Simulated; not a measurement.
# CoP3 at 3 levels of theory: results, times and hardware

The system is a crystal of composition CoP3. A relaxation of cell and atoms at the r²SCAN level (16 atoms, 8×8×8 k mesh) took 20 s, on 8 threads of an AMD EPYC 9R45 (Zen 5). Every run below took under a minute.

Starting cell: 16 atoms, space group Im-3, edges of 6.654 Å, angles of 109.5°, 14.17 Å³ per atom. Relaxations of cell and atoms, computed with an electronic-structure code. Settings: an 8×8×8 k mesh; no spin polarisation.

| Method | Basis | Relaxed volume (Å³/atom) | Gap (eV) | Wall time | Hardware | Notes |
| --- | --- | --- | --- | --- | --- | --- |
| PBE | PAW (an earlier set), 420 eV | 14.40 | none | 24 s | 8 threads, Intel Xeon Platinum 8488C (Sapphire Rapids) | also fields on a grid |
| PBEsol | PAW (an earlier set), 420 eV | 13.94 | none | 26 s | 8 threads, Intel Xeon Platinum 8488C (Sapphire Rapids) | also fields on a grid |
| r²SCAN | PAW (an earlier set), 500 eV | 14.21 | none | 20 s | 8 threads, AMD EPYC 9R45 (Zen 5) |  |

No ratio to PBE is drawn for r²SCAN, since the runs differ in hardware and settings.

The r²SCAN run was launched with `dft run input.yaml --threads 8 --pin off --max-ram 22528MiB --backend cpu --events-out ev --progress --plain --runs-dir out`.

Times are wall-clock times, each measured once on a host shared with other jobs, which makes it rough. The times of the program are those of a development build of December 2026. The results hold for the settings shown, and need not be converged.
